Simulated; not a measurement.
# C6H6ClNS at 2 levels of theory: results, times and hardware

C6H6ClNS (SMILES CN=Cc1cc(Cl)cs1) has 15 atoms, and is taken here as neutral and with spin multiplicity 1. A run at the r²SCAN-D4/def2-SVP level (164 basis functions) needed 3.0 s, on 4 threads of an Arm Neoverse V1. Every run below took under ten seconds.

Neighbour distances include: C–Cl 1.72 Å, C–S 1.71 to 1.74 Å, C–N 1.26 to 1.42 Å, C–C 1.36 to 1.44 Å. Single points, run with an electronic-structure code. Hardware for each run: 4 threads of an Arm Neoverse V1.

| Method | Basis | Energy (hartree) | Wall time | Notes |
| --- | --- | --- | --- | --- |
| r²SCAN-D4 | def2-SVP (164 functions) | −1144.66478 | 3.0 s | no search from other starts |
| HF | STO-3G (59 functions) | −1129.36498 | 0.30 s |  |

No cost ratio is given, since the runs differ in settings.

The r²SCAN-D4/def2-SVP run was launched with `dft run input.yaml --threads 4 --pin off --max-ram 7830MiB --events-out events.jsonl --progress --plain --runs-dir runs`.

Each time is the wall time of a single run on a host shared with other jobs, which makes it rough. The program was a development build of December 2026, and later builds may differ in speed. Unless noted, its times include a search for a lower state from other starts. Results belong to these settings; their convergence is not shown here.
